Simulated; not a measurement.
What LDA and CCSD(T) cost for CH3Cl3GeSe

CH3Cl3GeSe (SMILES C[Se][Ge]([Cl])([Cl])[Cl]) has 9 atoms, and is taken here as neutral and with spin multiplicity 1. A run at the CCSD(T)/def2-SVP level (147 basis functions) took 28 s, on 4 threads of an Arm Neoverse V2. Every run below took under a minute.

Neighbour distances: Ge–Se 2.31 Å, Ge–Cl 2.13 to 2.14 Å, C–Se 1.96 Å, C–H 1.09 Å. Single points, computed with an electronic-structure code. Each run used 4 threads of an Arm Neoverse V2.

Method      Basis                       Energy (hartree)  Correlation energy (hartree)  HOMO–LUMO gap (eV)  Dipole (D)  Wall time  Notes
LDA         def2-TZVPP (295 functions)  −5887.89048       –                             3.21                –           2.1 s
BLYP-D4     def2-TZVPP (295 functions)  −5899.37750       –                             3.26                –           3.5 s
B97M-V      def2-TZVPP (295 functions)  −5898.11547       –                             4.05                –           18 s
r²SCAN-D4   def2-TZVPP (295 functions)  −5899.16829       –                             3.83                2.63        9.0 s      also forces
HSE06-D4    def2-TZVPP (295 functions)  −5898.24105       –                             4.68                –           9.0 s
PBE0-D4     def2-TZVPP (295 functions)  −5898.26291       –                             5.45                –           9.5 s
r²SCAN0-D4  def2-TZVPP (295 functions)  −5899.12940       –                             5.73                –           13 s
B2PLYP      def2-TZVPP (295 functions)  −5898.12291       –                             –                   –           13 s       34 frozen orbitals
MP2         def2-TZVPP (295 functions)  −5894.80717       −1.25702                      –                   –           8.5 s      34 frozen orbitals
RPA@PBE     def2-TZVPP (295 functions)  −5895.43982       −1.98355                      –                   –           9.5 s      34 frozen orbitals
CCSD(T)     def2-SVP (147 functions)    −5893.52803       −1.06380                      –                   –           28 s       34 frozen orbitals

At the same numerical settings on the same kind of machine, B2PLYP/def2-TZVPP took about 6.1 times as long as LDA/def2-TZVPP, MP2/def2-TZVPP about 4.1 times and RPA@PBE/def2-TZVPP about 4.6 times. No ratio to LDA/def2-TZVPP is drawn for r²SCAN-D4/def2-TZVPP or CCSD(T)/def2-SVP, since the runs differ in settings.

The CCSD(T)/def2-SVP run was launched with:
    dft run in.yaml --threads 4 --pin off --events-out ev --progress --plain --max-ram 11315MiB

Each time is the wall time of a single run on a shared host, where other jobs can slow it. The program was a development build of December 2026, and later builds may differ in speed. Unless noted, its times include a search for a lower state from other starts. The results hold for the settings shown, and need not be converged.
